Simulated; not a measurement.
CH6OSiSn at 8 levels of theory: results, times and hardware

CH6OSiSn (SMILES O=[C]([SiH3])[SnH3]) has 10 atoms, and is taken here as neutral and with spin multiplicity 1. A run at the CCSD(T)/def2-TZVPP level (238 basis functions) took 70 s, on 4 threads of an Intel Xeon Platinum 8581C (Emerald Rapids). Every run below took under five minutes.

Neighbour distances include: Sn–C 2.25 Å, Si–C 1.93 Å, C–O 1.20 Å, Sn–H 1.71 Å. Single points, computed with an electronic-structure code. Settings: core potential. Hardware for each run: 4 threads of an Intel Xeon Platinum 8581C (Emerald Rapids).

Method     Basis                       Energy (hartree)  Correlation energy (hartree)  HOMO–LUMO gap (eV)  Dipole (D)  Wall time  Notes
PBE-D4     def2-TZVPP (238 functions)  −620.43902        –                             2.15                1.53        1.7 s      also forces
r²SCAN-D4  def2-TZVPP (238 functions)  −620.71463        –                             2.49                1.63        2.8 s      also forces
PBE0-D4    def2-TZVPP (238 functions)  −620.47704        –                             4.41                –           1.9 s
ωB97M-V    def2-TZVPP (238 functions)  −620.59797        –                             8.74                1.77        6.5 s      also forces
ωB97X-V    def2-TZVPP (238 functions)  −620.62008        –                             8.93                –           4.6 s
B2PLYP     def2-TZVPP (238 functions)  −620.30246        –                             –                   –           3.6 s      11 frozen orbitals
MP2        def2-QZVPP (446 functions)  −619.61343        −1.09773                      –                   –           14 s       11 frozen orbitals
CCSD(T)    def2-TZVPP (238 functions)  −619.41563        −0.91605                      –                   –           70 s       11 frozen orbitals

With matching settings and hardware, r²SCAN-D4/def2-TZVPP took about 1.6 times as long as PBE-D4/def2-TZVPP, and ωB97M-V/def2-TZVPP about 3.8 times. No ratio to PBE-D4/def2-TZVPP is drawn for the other higher levels, since the runs differ in settings.

The CCSD(T)/def2-TZVPP run was launched with:
    dft run in.yaml --threads 4 --pin off --events-out ev --progress --plain --max-ram 10444MiB

Times are wall-clock times, each measured once on a host shared with other jobs, which makes it rough. The times of the program are those of a development build of December 2026. Unless noted, its times include a search for a lower state from other starts. The results hold for the settings shown, and need not be converged.
